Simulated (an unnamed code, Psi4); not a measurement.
How long does CCSD(T) take for C2HBF?

C2HBF has 5 atoms, and is taken here as neutral and with spin multiplicity 2. A run at the CCSD(T)/def2-SVP level (61 basis functions) needed 4.8 s in the unnamed code, on 1 thread of an AMD EPYC 7R43 (Zen 3).

Neighbour distances: B–F 1.31 Å, C–C 1.22 Å, B–C 1.50 Å, C–H 1.08 Å. Single points, run with the unnamed code. Settings: def2-SVP (61 functions); unrestricted. Each one ran with 1 thread of an AMD EPYC 7R43 (Zen 3).

Method     Energy (hartree)  Correlation energy (hartree)  Wall time  Notes
PBE        −201.03366        –                             2.5 s
SVWN5      −199.64164        –                             0.97 s
r²SCAN     −201.16049        –                             2.9 s
HF         −200.21982        –                             1.5 s
B3LYP      −201.27201        –                             2.1 s
CAM-B3LYP  −201.18007        –                             2.4 s
PBE0-D4    −201.04143        –                             1.6 s
B2PLYP     −201.08497        –                             2.5 s      4 frozen orbitals
MP2        −200.69834        −0.47852                      1.6 s      4 frozen orbitals
RPA@PBE    −200.94340        −0.76071                      4.5 s      4 frozen orbitals
CCSD(T)    −200.74248        −0.52266                      4.8 s      4 frozen orbitals

No ratio to PBE is drawn for the higher levels, because of different settings or searches for a lower state. MP2 gives 92 % of the correlation energy of CCSD(T).

Another geometry was used too. Neighbour distances: B–F 1.31 Å, C–C 1.22 Å, B–C 1.46 Å, C–H 1.05 Å. Single points, computed with Psi4 1.11. Settings: unrestricted. Each one ran with 1 thread of an Intel Xeon Platinum 8259CL (Cascade Lake).

Method    Basis                    Energy (hartree)  Correlation energy (hartree)  Dipole (D)  Notes
mPWPW-D4  cc-pVTZ (134 functions)  −201.47105        –                             1.55        density fitting; also forces
B3LYP     6-31G* (58 functions)    −201.41256        –                             1.53        also forces
MP3       6-31G (38 functions)     −200.63651        −0.32393                      –           no frozen orbitals; density fitting for correlation

No ratio to mPWPW-D4/cc-pVTZ is drawn for B3LYP/6-31G* or MP3/6-31G, since the runs differ in settings. ⟨S²⟩ of the unrestricted determinant reaches 0.94, against 0.75 for a pure spin state.

The CCSD(T)/def2-SVP run was launched with:
    dft run in.yaml --threads 1 --pin off --max-ram 3480MiB --events-out events.jsonl --progress --plain --runs-dir runs

Times are wall-clock times, each measured once on a shared host, where other jobs can slow it. The times of the unnamed code are those of a development build of December 2026. Unless noted, its times include a search for a lower state from other starts. The results hold for the settings shown, and need not be converged.
